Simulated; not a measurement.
# The cost of calculations on C2H9NOSi

C2H9NOSi (SMILES OCCN[SiH3]) has 14 atoms, and is taken here as neutral and with spin multiplicity 1. A run at the CCSD(T)/def2-TZVPP level (292 basis functions) needed 5.7 min, on 4 threads of an Arm Neoverse V1. Every run below took under ten minutes.

Neighbour distances include: Si–N 1.71 Å, C–O 1.42 Å, C–N 1.44 Å, C–C 1.51 Å. Single points, computed with an electronic-structure code. Each run used 4 threads of an Arm Neoverse V1.

| Method | Basis | Energy (hartree) | Correlation energy (hartree) | HOMO–LUMO gap (eV) | Dipole (D) | Wall time | Notes |
| --- | --- | --- | --- | --- | --- | --- | --- |
| LDA | def2-TZVPP (292 functions) | −498.27114 | – | 4.95 | – | 1.8 s |  |
| revPBE-D4 | def2-TZVPP (292 functions) | −501.09478 | – | 5.11 | – | 2.7 s |  |
| B97M-V | def2-TZVPP (292 functions) | −501.08866 | – | 5.66 | – | 12 s |  |
| r²SCAN-D4 | def2-TZVPP (292 functions) | −501.05063 | – | 5.84 | 1.86 | 6.5 s | also forces |
| HSE06-D4 | def2-TZVPP (292 functions) | −500.81833 | – | 6.48 | – | 4.5 s |  |
| PBE0-D4 | def2-TZVPP (292 functions) | −500.83706 | – | 7.25 | – | 4.0 s |  |
| r²SCANh-D4 | def2-TZVPP (292 functions) | −501.03953 | – | 6.62 | – | 7.0 s |  |
| B2PLYP | def2-TZVPP (292 functions) | −500.90439 | – | – | – | 8.0 s | 9 frozen orbitals |
| MP2 | def2-QZVPP (568 functions) | −500.33995 | −0.99536 | – | – | 37 s | 9 frozen orbitals |
| RPA@PBE | def2-TZVPP (292 functions) | −500.81226 | −1.54675 | – | – | 8.0 s | 9 frozen orbitals |
| CCSD(T) | def2-TZVPP (292 functions) | −500.34039 | −1.01530 | – | – | 5.7 min | 9 frozen orbitals |

On like hardware and at like settings, B2PLYP/def2-TZVPP took about 4.6 times as long as LDA/def2-TZVPP, RPA@PBE/def2-TZVPP about 4.6 times and CCSD(T)/def2-TZVPP about 190 times. No ratio to LDA/def2-TZVPP is drawn for r²SCAN-D4/def2-TZVPP or MP2/def2-QZVPP, since the runs differ in settings.

The CCSD(T)/def2-TZVPP run was launched with `dft run in.yaml --threads 4 --pin off --events-out ev --progress --plain --max-ram 10444MiB`.

Each time is the wall time of a single run on a host shared with other jobs, which makes it rough. The program was a development build of December 2026, and later builds may differ in speed. Unless noted, its times include a search for a lower state from other starts. The results hold for the settings shown, and need not be converged.
